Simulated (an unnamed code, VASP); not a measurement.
# Timings for NaCaI3: PBE, HSE06 and more

The system is a crystal of composition NaCaI3. A run at the HSE06 level (5 atoms, 2×2×2 k mesh) took 2.4 min in VASP, with 1 MPI rank on an AMD EPYC 7R13 (Zen 3).

Cell: 5 atoms, space group Pm-3m, edges of 6.126 Å, angles of 90°, 45.98 Å³ per atom. Single points, computed with VASP 6.6.1. Settings: plane waves to 520 eV with PAW (Ca_sv, I, Na_pv); no spin polarisation.
- PBE (4×4×4 mesh): 41 s with 1 MPI rank on an Intel Xeon 6975P-C (Granite Rapids); gap 2.40 eV, pressure 0.2 GPa
- r²SCAN (4×4×4 mesh): 2.0 min with 1 MPI rank on an Intel Xeon 6975P-C (Granite Rapids); gap 3.07 eV, pressure 0.0 GPa
- HSE06 (2×2×2 mesh; PRECFOCK = Fast): 2.4 min with 1 MPI rank on an AMD EPYC 7R13 (Zen 3); gap 3.34 eV, pressure 0.2 GPa

No ratio to PBE is drawn for r²SCAN or HSE06, because of different hardware or settings or possibly different loads on the hosts. From PBE to r²SCAN the gap goes from 2.40 to 3.07 eV. The times of r²SCAN and HSE06 include a first step with PBE, which took 28 s and 19 s.

Starting cell: 5 atoms, space group Pm-3m, edges of 6.032 Å, angles of 90°, 43.90 Å³ per atom. Relaxation of cell and atoms, run with the unnamed code. Settings: plane waves to 500 eV with PAW; a 4×4×4 k mesh; no spin polarisation; r²SCAN+rVV10. Result: relaxed volume 44.84 Å³/atom, gap 2.93 eV.

Each step of the HSE06 run was launched with `mpirun -np 1 vasp_std > vasp.out`.

Each time is the wall time of a single run on a host shared with other jobs, which makes it rough. Gaps are read on the k mesh, which can miss the band edges. Results belong to these settings; their convergence is not shown here.
